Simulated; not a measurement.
# Timings for InBH2Cl2: r²SCAN, CCSD(T) and more

InBH2Cl2 has 6 atoms, and is taken here as neutral and with spin multiplicity 1. A run at the CCSD(T)/def2-SVP level (86 basis functions) took 19 s, on 1 thread of an AMD EPYC (Zen 3). Every run below took under a minute.

Neighbour distances: In–Cl 2.72 Å, B–Cl 1.94 Å, B–H 1.21 Å. Single points, run with an electronic-structure code. Settings: core potential. Each run used 1 thread of an AMD EPYC (Zen 3).

| Method | Basis | Energy (hartree) | Correlation energy (hartree) | HOMO–LUMO gap (eV) | Dipole (D) | Wall time | Notes |
| --- | --- | --- | --- | --- | --- | --- | --- |
| PBE0 | def2-TZVPD (203 functions) | −1136.40185 | – | 5.58 | 4.43 | 34 s | also forces |
| MP2 | def2-TZVPP (193 functions) | −1134.97894 | −0.77412 | – | – | 22 s | 15 frozen orbitals |
| CCSD(T) | def2-SVP (86 functions) | −1134.35623 | −0.49304 | – | – | 19 s | 15 frozen orbitals |

No ratio to PBE0/def2-TZVPD is drawn for MP2/def2-TZVPP or CCSD(T)/def2-SVP, since the runs differ in settings.

Another geometry was used too. Neighbour distances: In–Cl 2.67 Å, B–Cl 1.87 Å, B–H 1.18 Å. Single point, computed with an electronic-structure code. Settings: def2-SVP (86 functions); no search from other starts; core potential. r²SCAN-D4 took 5.5 s on 1 thread of an AMD EPYC (Zen 3). Result: energy −1136.38566 hartree.

The CCSD(T)/def2-SVP run was launched with `dft run input.yaml --threads 1 --pin off --max-ram 2610MiB --events-out events.jsonl --progress --plain --runs-dir runs`.

Each time is the wall time of a single run on a shared host, where other jobs can slow it. The times of the program are those of a development build of December 2026. Unless noted, its times include a search for a lower state from other starts. Results belong to these settings; their convergence is not shown here.
